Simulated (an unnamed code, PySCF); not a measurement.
Timings for C4H9N: r²SCAN and more

C4H9N (SMILES CCC1CN1) has 14 atoms, and is taken here as neutral and with spin multiplicity 1.

Neighbour distances: C–N 1.44 to 1.45 Å, C–C 1.48 to 1.53 Å, N–H 1.02 Å, C–H 1.08 to 1.09 Å. Single points, run with the unnamed code. Each run used 4 threads of an Arm Neoverse V1.

Method     Basis                     Energy (hartree)  Wall time  Notes
r²SCAN-D4  def2-SVP (115 functions)  −212.26291        1.2 s      no search from other starts
HF         STO-3G (34 functions)     −208.56069        0.12 s

No ratio is drawn from the two times, since the runs differ in settings.

Neighbour distances: C–N 1.44 to 1.45 Å, C–C 1.48 to 1.53 Å, N–H 1.02 Å, C–H 1.08 to 1.09 Å. TDDFT calculation with polarisability, computed with PySCF 2.14.0 (with in-house routines). Settings: def2-SVPD (172 functions); density fitting; PBE0 (6 singlets and 2 triplets). Result: lowest singlet excitation 6.59 eV, HOMO–LUMO gap 7.73 eV.

The r²SCAN-D4/def2-SVP run was launched with:
    dft run input.yaml --threads 4 --pin off --max-ram 8700MiB --events-out events.jsonl --progress --plain --runs-dir runs

Times are wall-clock times, each measured once on a host shared with other jobs, which makes it rough. The times of the unnamed code are those of a development build of December 2026. Unless noted, its times include a search for a lower state from other starts. The results hold for the settings shown, and need not be converged.
